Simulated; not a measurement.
The cost of calculations on GdAg2

The system is a crystal of composition GdAg2. A relaxation at fixed volume at the r²SCAN+U level (3 atoms, 10×10×10 k mesh) finished in 70 s, on 4 threads of an Arm Neoverse V1, building on an earlier run. Every run below took under five minutes.

Starting cell: 3 atoms, space group I4/mmm, edges of 5.367 Å, angles of 139.1°, 139.1° and 59.2°, 21.84 Å³ per atom. Relaxations at fixed volume, computed with an electronic-structure code. Further output: populations. Settings: a 10×10×10 k mesh; spin-polarised; started from an earlier run. Hardware for each run: 4 threads of an Arm Neoverse V1.

Method    Basis        Gap (eV)  Net moment (μB)  Wall time  Notes
LDA+U     PAW, 420 eV  none      7.23             34 s       U = 6 eV on Gd
r²SCAN+U  PAW, 500 eV  none      7.37             70 s       U = 4 eV on Gd

No ratio is drawn from the two times, since the runs differ in settings.

The r²SCAN+U run was launched with:
    dft run input.yaml --threads 4 --pin off --max-ram 6144MiB --backend cpu --events-out ev --progress --plain --runs-dir out

Each time is the wall time of a single run on a host shared with other jobs, which makes it rough. The program was a development build of December 2026, and later builds may differ in speed. Results belong to these settings; their convergence is not shown here.
